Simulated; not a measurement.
What HF and r²SCAN cost for CH5SSi

CH5SSi (SMILES [SiH3]C[S]) has 8 atoms, and is taken here as neutral and with spin multiplicity 2. A run at the r²SCAN-D4/def2-SVP level (75 basis functions) needed 1.9 s, on 1 thread of an AMD EPYC 9R45 (Zen 5). Every run below took under ten seconds.

Neighbour distances: C–S 1.78 Å, Si–C 1.92 Å, Si–H 1.46 Å, C–H 1.09 Å. Single points, run with an electronic-structure code. Settings: unrestricted. Hardware for each run: 1 thread of an AMD EPYC 9R45 (Zen 5).

Method     Basis                    Energy (hartree)  Wall time  Notes
r²SCAN-D4  def2-SVP (75 functions)  −728.42178        1.9 s      no search from other starts
HF         STO-3G (28 functions)    −719.07740        0.22 s

No cost ratio is given, since the runs differ in settings.

The r²SCAN-D4/def2-SVP run was launched with:
    dft run input.yaml --threads 1 --pin off --max-ram 2610MiB --events-out events.jsonl --progress --plain --runs-dir runs

Each time is the wall time of a single run on a shared host, where other jobs can slow it. The times of the program are those of a development build of December 2026. Unless noted, its times include a search for a lower state from other starts. The results hold for the settings shown, and need not be converged.
